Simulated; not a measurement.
What r²SCAN and CCSD(T) cost for GaPNH

GaPNH (SMILES [NH]1[P-][Ga+]1) has 4 atoms, and is taken here as neutral and with spin multiplicity 1. A run at the CCSD(T)/def2-TZVPP level (135 basis functions) needed 25 s, on 1 thread of an Arm Neoverse V2. Every run below took under a minute.

Neighbour distances: Ga–P 2.56 Å, Ga–N 2.07 Å, P–N 1.62 Å, N–H 1.02 Å. Single points, computed with an electronic-structure code. Hardware for each run: 1 thread of an Arm Neoverse V2.

Method     Basis                    Energy (hartree)  Wall time  Notes
r²SCAN-D4  def2-SVP (69 functions)  −2321.07817       1.5 s      no search from other starts
HF         STO-3G (33 functions)    −2292.02129       0.82 s

No cost ratio is given, since the runs differ in settings.

Another geometry was used too. Neighbour distances: Ga–P 2.60 Å, Ga–N 2.09 Å, P–N 1.63 Å, N–H 1.02 Å. Single point, run with an electronic-structure code. Settings: def2-TZVPP (135 functions). CCSD(T) (15 frozen orbitals) took 25 s on 1 thread of an Arm Neoverse V2. Result: energy −2319.62216 hartree, correlation energy −0.59268 hartree.

The CCSD(T)/def2-TZVPP run was launched with:
    dft run input.yaml --threads 1 --pin off --max-ram 2610MiB --events-out events.jsonl --progress --plain --runs-dir runs

Times are wall-clock times, each measured once on a shared host, where other jobs can slow it. The times of the program are those of a development build of December 2026. Unless noted, its times include a search for a lower state from other starts. The results hold for the settings shown, and need not be converged.
